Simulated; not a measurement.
# CH4FSi2 at 3 levels of theory: results, times and hardware

CH4FSi2 has 8 atoms, and is taken here with a charge of +1 and with spin multiplicity 1. A run at the CCSD(T)/def2-TZVP level (160 basis functions) took 27 s, on 2 threads of an Arm Neoverse V1.

Neighbour distances: Si–F 1.59 Å, Si–C 1.74 to 1.75 Å, Si–H 1.47 to 1.48 Å, C–H 1.10 Å. Single points, run with an electronic-structure code. Each one ran with 2 threads of an Arm Neoverse V1.

| Method | Basis | Energy (hartree) | Correlation energy (hartree) | HOMO–LUMO gap (eV) | Wall time | Notes |
| --- | --- | --- | --- | --- | --- | --- |
| PBE0 | def2-TZVPD (199 functions) | −718.75599 | – | 5.15 | 6.0 s | also forces |
| CCSD(T) | def2-TZVP (160 functions) | −718.00527 | −0.66376 | – | 27 s | 12 frozen orbitals |

No ratio is drawn from the two times, since the runs differ in settings.

Another geometry was used too. Neighbour distances: Si–F 1.59 Å, Si–C 1.80 to 1.81 Å, Si–H 1.44 to 1.45 Å, C–H 1.09 Å. Single point, run with an electronic-structure code. Settings: def2-SVP (84 functions); no search from other starts. r²SCAN-D4 took 1.5 s on 2 threads of an Arm Neoverse V1. Result: energy −718.64268 hartree.

The CCSD(T)/def2-TZVP run was launched with `dft run input.yaml --threads 2 --pin off --max-ram 4350MiB --events-out events.jsonl --progress --plain --runs-dir runs`.

Times are wall-clock times, each measured once on a host shared with other jobs, which makes it rough. The program was a development build of December 2026, and later builds may differ in speed. Unless noted, its times include a search for a lower state from other starts. The results hold for the settings shown, and need not be converged.
